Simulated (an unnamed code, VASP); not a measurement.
# Al4As3N at 3 levels of theory: results, times and hardware

The system is a crystal of composition Al4As3N. A run at the HSE06 level (8 atoms, 4×4×4 k mesh) finished in 3.9 min in the unnamed code, on 4 threads of an Arm Neoverse V2.

Cell: 8 atoms, space group Cm, edges of 7.219, 7.219 and 6.524 Å, angles of 116.7°, 116.7° and 30.5°, 19.10 Å³ per atom. Single points with forces, stress and bands on a path, run with the unnamed code. Settings: no spin polarisation. Each run used 4 threads of an Arm Neoverse V2.

| Method | Basis | k mesh | Gap (eV) | Pressure (GPa) | Largest force (eV/Å) | Wall time |
| --- | --- | --- | --- | --- | --- | --- |
| PBE | PAW, 420 eV | 8×8×4 | 0.07 | 2.2 | 0.194 | 17 s |
| r²SCAN | PAW, 500 eV | 8×8×4 | 0.14 | 0.0 | 0.004 | 29 s |
| HSE06 | PAW, 420 eV | 4×4×4 | 0.34 | 0.0 | 0.070 | 3.9 min |

No ratio to PBE is drawn for r²SCAN or HSE06, since the runs differ in settings.

Starting cell: 8 atoms, space group Cm, edges of 6.596, 6.596 and 6.597 Å, angles of 100.6°, 100.6° and 33.7°, 19.54 Å³ per atom. Relaxation of cell and atoms, run with VASP 6.6.1. Settings: plane waves to 660 eV with PAW (Al, As, N); a 6×6×4 k mesh; no spin polarisation. r²SCAN result: relaxed volume 19.05 Å³/atom, gap 0.23 eV.

r²SCAN includes a first relaxation with PBE.

The HSE06 run was launched with `dft run input.yaml --threads 4 --pin off --max-ram 6451MiB --backend cpu --events-out ev --progress --plain --runs-dir out`.

Each time is the wall time of a single run on a shared host, where other jobs can slow it. The times of the unnamed code are those of a development build of December 2026. Gaps are read on the k mesh, which can miss the band edges. The results hold for the settings shown, and need not be converged.
